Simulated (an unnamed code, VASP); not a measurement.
# What r²SCAN cost for PdCdI4

The system is a crystal of composition PdCdI4. A relaxation of cell and atoms at the r²SCAN+rVV10 level (6 atoms, 6×6×6 k mesh) needed 12 min in the unnamed code, on 2 threads of an Intel Xeon at 2.5 GHz (Skylake/Cascade Lake).

Starting cell: 6 atoms, space group R-3m, edges of 7.553 Å, angles of 44.6°, 32.21 Å³ per atom. Relaxation of cell and atoms, run with the unnamed code. Further output: fields on a grid. Settings: plane waves to 500 eV with PAW; a 6×6×6 k mesh; no spin polarisation. r²SCAN+rVV10 took 12 min on 2 threads of an Intel Xeon at 2.5 GHz (Skylake/Cascade Lake). Result: relaxed volume 33.93 Å³/atom, no gap.

The cell is the same as at the start above. Single point with forces and stress, computed with VASP 6.6.1. Settings: plane waves to 500 eV with PAW (Cd, I, Pd); a 4×4×4 k mesh; no spin polarisation; PBEsol, with 1 MPI rank on an Intel Xeon. Result: no gap, pressure 0.1 GPa, largest force 0.036 eV/Å.

The r²SCAN+rVV10 run was launched with `dft run input.yaml --threads 2 --pin off --max-ram 2211MiB --backend cpu --events-out ev --progress --plain --runs-dir out`.

Each time is the wall time of a single run on a host shared with other jobs, which makes it rough. The times of the unnamed code are those of a development build of December 2026. The results hold for the settings shown, and need not be converged.
